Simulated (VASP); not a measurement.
# Timings for CsI: PBE, B3LYP and more

The system is CsI in a periodic box. A run at the B3LYP-D4 level (2 atoms, 1×1×1 k mesh) needed 5.1 min in VASP, with 1 MPI rank on an Intel Xeon 6975P-C (Granite Rapids). Every run below took under ten minutes.

Cell: 2 atoms, edges of 9.000, 9.000 and 13.000 Å, angles of 90°. Single points with forces, run with VASP 6.6.1. Settings: a 1×1×1 k mesh; no spin polarisation.

| Method | Basis | Gap (eV) | Largest force (eV/Å) | Wall time | Hardware | Notes |
| --- | --- | --- | --- | --- | --- | --- |
| PBE | PAW (Cs_sv, I), 520 eV | 2.50 | 0.022 | 57 s | 1 MPI rank, Intel Xeon 6975P-C (Granite Rapids) | also stress |
| r²SCAN | PAW (Cs_sv, I), 440 eV | 3.36 | 0.099 | 5.7 min | 1 MPI rank, AMD EPYC 9R14 (Zen 4) |  |
| B3LYP-D4 | PAW (Cs_sv, I), 520 eV | 3.59 | 0.168 | 5.1 min | 1 MPI rank, Intel Xeon 6975P-C (Granite Rapids) | PRECFOCK = Fast; also stress |

No ratio to PBE is drawn for r²SCAN or B3LYP-D4, since the runs differ in hardware or settings. The gap is 1.09 eV wider with B3LYP-D4 than with PBE. The time of B3LYP-D4 includes a first step with PBE, which took 48 s.

Each step of the B3LYP-D4 run was launched with `mpirun -np 1 vasp_gam > vasp.out`.

Each time is the wall time of a single run on a shared host, where other jobs can slow it. Gaps lie between the cell's highest filled and lowest empty level on the k mesh. The results hold for the settings shown, and need not be converged.
